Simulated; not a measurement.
# ScCd15Te16: results and run times by method

The system is a supercell of composition ScCd15Te16. A run at the HSE06 level (32 atoms, 1×1×1 shifted k mesh) finished in 2.4 min, on one NVIDIA H100 GPU and 2 threads of an AMD EPYC 7R13 (Zen 3), building on an earlier run.

Cell: 32 atoms, edges of 11.356 Å, angles of 109.5°, 35.23 Å³ per atom. Single points with forces, run with an electronic-structure code. Settings: a 1×1×1 shifted k mesh; spin-polarised; total moment held. Each one ran with one NVIDIA H100 GPU and 2 threads of an AMD EPYC 7R13 (Zen 3).

| Method | Basis | Gap (eV) | Largest force (eV/Å) | Net moment (μB) | Wall time | Notes |
| --- | --- | --- | --- | --- | --- | --- |
| PBE | PAW (an earlier set), 550 eV | 0.11 | 0.065 | 1.00 | 31 s |  |
| r²SCAN | PAW (an earlier set), 500 eV | 0.44 | 0.196 | 1.00 | 25 s |  |
| HSE06 | PAW (an earlier set), 420 eV | – | 0.319 | – | 2.4 min | started from an earlier run; also populations, field gradients and analysis of states |

No ratio to PBE is drawn for r²SCAN or HSE06, since the runs differ in settings. At one k point in this cell, the results of HSE06 may be off. A busy host probably lengthened the run of r²SCAN.

Each time is the wall time of a single run on a shared host, where other jobs can slow it. Other jobs may have used the GPU too. The times of the program are those of a development build of December 2026. With spin, its times can include a search for a lower state. Gaps lie between the cell's highest filled and lowest empty level on the k mesh. Results belong to these settings; their convergence is not shown here.
